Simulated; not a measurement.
# What r²SCAN and CCSD(T) cost for C4H10GeS

C4H10GeS (SMILES SC1C[CH]([GeH3])C1) has 16 atoms, and is taken here as neutral and with spin multiplicity 1. A run at the CCSD(T)/def2-SVP level (156 basis functions) took 1.7 min, on 2 threads of an Intel Xeon at 2.5 GHz (Skylake/Cascade Lake). Every run below took under five minutes.

Neighbour distances include: Ge–C 1.97 Å, C–S 1.83 Å, C–C 1.55 to 1.56 Å, Ge–H 1.55 Å. Single points, computed with an electronic-structure code. Hardware for each run: 2 threads of an Intel Xeon at 2.5 GHz (Skylake/Cascade Lake).

| Method | Basis | Energy (hartree) | Correlation energy (hartree) | Wall time | Notes |
| --- | --- | --- | --- | --- | --- |
| MP2 | def2-TZVPP (354 functions) | −2631.33967 | −1.12601 | 47 s | 18 frozen orbitals |
| CCSD(T) | def2-SVP (156 functions) | −2630.67471 | −1.03128 | 1.7 min | 18 frozen orbitals |

No ratio is drawn from the two times, since the runs differ in settings.

Another geometry was used too. Neighbour distances include: Ge–C 1.98 Å, C–S 1.83 Å, C–C 1.53 to 1.54 Å, Ge–H 1.49 to 1.50 Å. Single point, run with an electronic-structure code. Settings: def2-SVP (156 functions); no search from other starts. r²SCAN-D4 took 6.6 s on 2 threads of an Intel Xeon at 2.5 GHz (Skylake/Cascade Lake). Result: energy −2632.96167 hartree, HOMO–LUMO gap 5.65 eV.

The CCSD(T)/def2-SVP run was launched with `dft run input.yaml --threads 2 --pin off --max-ram 5220MiB --events-out events.jsonl --progress --plain --runs-dir runs`.

Times are wall-clock times, each measured once on a host shared with other jobs, which makes it rough. The times of the program are those of a development build of December 2026. Unless noted, its times include a search for a lower state from other starts. The results hold for the settings shown, and need not be converged.
